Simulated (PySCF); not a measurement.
C12H6ClF3S2Si at 2 levels of theory: results, times and hardware

C12H6ClF3S2Si (SMILES FC1=CC=C(c2cc(Cl)c(-c3sc(F)cc3F)s2)[SiH2]1) has 25 atoms, and is taken here as neutral and with spin multiplicity 1. A run at the PBE0/def2-SVP level (312 basis functions) needed 77 s in PySCF, on 1 thread of an Arm Neoverse V1.

Neighbour distances include: C–Cl 1.72 Å, C–S 1.73 to 1.75 Å, Si–C 1.90 Å, C–F 1.33 to 1.34 Å. Single point, computed with PySCF 2.14.0 (with in-house routines). Settings: def2-SVP (312 functions); density fitting. PBE0 took 77 s on 1 thread of an Arm Neoverse V1. Result: energy −2304.00105 hartree, HOMO–LUMO gap 3.27 eV, dipole 0.46 D.

The geometry is the same as above. NMR calculation, computed with PySCF 2.14.0 (with in-house routines). Settings: 6-31G* (294 functions); density fitting. KT3 took 3.1 min on 1 thread of an Arm Neoverse V1. Result: mean C shielding 74.4 ppm, mean H shielding 26.83 ppm, HOMO–LUMO gap 1.79 eV.

Times are wall-clock times, each measured once on a host shared with other jobs, which makes it rough. Results belong to these settings; their convergence is not shown here.
